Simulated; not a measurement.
# The cost of calculations on ZrH4

ZrH4 has 5 atoms, and is taken here as neutral and with spin multiplicity 5, which need not be its ground state. A run at the CCSDT(Q)/def2-SVP level (51 basis functions) needed 67 s, on 1 thread of an Arm Neoverse V1. Every run below took under five minutes.

Neighbour distances: Zr–H 1.94 Å. Single points, run with an electronic-structure code. Settings: core potential.

| Method | Basis | Energy (hartree) | Correlation energy (hartree) | Wall time | Hardware | Notes |
| --- | --- | --- | --- | --- | --- | --- |
| PBE | def2-SVP (51 functions) | −49.22241 | – | 17 s | 1 thread, Arm Neoverse V1 | unrestricted |
| revPBE | def2-SVP (51 functions) | −49.26749 | – | 19 s | 1 thread, Arm Neoverse V1 | unrestricted |
| r²SCAN | def2-SVP (51 functions) | −49.24624 | – | 34 s | 1 thread, Arm Neoverse V1 | unrestricted |
| HF | def2-SVP (51 functions) | −48.65242 | – | 2.4 s | 1 thread, Arm Neoverse V1 | unrestricted |
| B3LYP | def2-SVP (51 functions) | −49.23971 | – | 9.0 s | 1 thread, Arm Neoverse V1 | unrestricted |
| PBE0 | def2-SVP (51 functions) | −49.20454 | – | 8.0 s | 1 thread, Arm Neoverse V1 | unrestricted |
| ωB97M-V | def2-SVP (51 functions) | −49.10133 | – | 54 s | 1 thread, Arm Neoverse V1 | unrestricted |
| B2PLYP | def2-SVP (51 functions) | −49.03236 | – | 9.5 s | 1 thread, Arm Neoverse V1 | 4 frozen orbitals; unrestricted |
| RPA@PBE | def2-SVP (51 functions) | −48.87647 | −0.24321 | 21 s | 1 thread, Arm Neoverse V1 | 4 frozen orbitals; unrestricted |
| CCSD(T) | def2-SVP (51 functions) | −48.77516 | −0.12274 | 22 s | 1 thread, Arm Neoverse V1 | 4 frozen orbitals; unrestricted |
| CCSD(T) | def2-TZVPP (112 functions) | −48.82034 | −0.14419 | 41 s | 1 × NVIDIA H100 + 2 threads, AMD EPYC 7R13 (Zen 3) | 4 frozen orbitals; unrestricted; also forces |
| CCSDT | def2-mTZVP (45 functions) | −48.73028 | −0.08713 | 20 s | 1 thread, Arm Neoverse V1 | 4 frozen orbitals; restricted open-shell; density fitting |
| CCSDT(Q) | def2-SVP (51 functions) | −48.77582 | −0.12341 | 67 s | 1 thread, Arm Neoverse V1 | 4 frozen orbitals; unrestricted |

No ratio to PBE/def2-SVP is drawn for the higher levels, because of different hardware or settings or searches for a lower state. CCSDT(Q)/def2-SVP lies 0.66 millihartree below CCSD(T)/def2-SVP.

The CCSDT(Q)/def2-SVP run was launched with `dft run in.yaml --threads 1 --pin off --events-out ev --progress --plain --max-ram 2393MiB`.

Times are wall-clock times, each measured once on a shared host, where other jobs can slow it. Other jobs may have used the GPU too. The times of the program are those of a development build of December 2026. Unless noted, its times include a search for a lower state from other starts. The results hold for the settings shown, and need not be converged.
